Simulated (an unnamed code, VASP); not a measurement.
# NaAlBr4: results and run times by method

The system is a crystal of composition NaAlBr4. A relaxation of cell and atoms at the r²SCAN+rVV10 level (6 atoms, 4×4×6 k mesh) took 59 s in the unnamed code, on 2 threads of an Arm Neoverse V2.

Starting cell: 6 atoms, space group Cmmm, edges of 6.606, 6.606 and 3.822 Å, angles of 90°, 90° and 94.4°, 27.72 Å³ per atom. Relaxation of cell and atoms, computed with the unnamed code. Settings: plane waves to 500 eV with PAW; a 4×4×6 k mesh; no spin polarisation. r²SCAN+rVV10 took 59 s on 2 threads of an Arm Neoverse V2. Result: relaxed volume 27.07 Å³/atom, gap 2.83 eV.

The cell is the same as at the start above. Single point with forces, stress and fields on a grid, run with VASP 6.6.1. Settings: plane waves to 500 eV with PAW (Al, Br, Na_pv); a 4×4×6 k mesh; no spin polarisation; PBEsol with 1 MPI rank on an AMD EPYC (Zen 5). Result: gap 2.20 eV, pressure 0.1 GPa, largest force 0.008 eV/Å.

The r²SCAN+rVV10 run was launched with `dft run input.yaml --threads 2 --pin off --max-ram 2211MiB --backend cpu --events-out ev --progress --plain --runs-dir out`.

Times are wall-clock times, each measured once on a shared host, where other jobs can slow it. The times of the unnamed code are those of a development build of December 2026. Gaps are read on the k mesh, which can miss the band edges. Results belong to these settings; their convergence is not shown here.
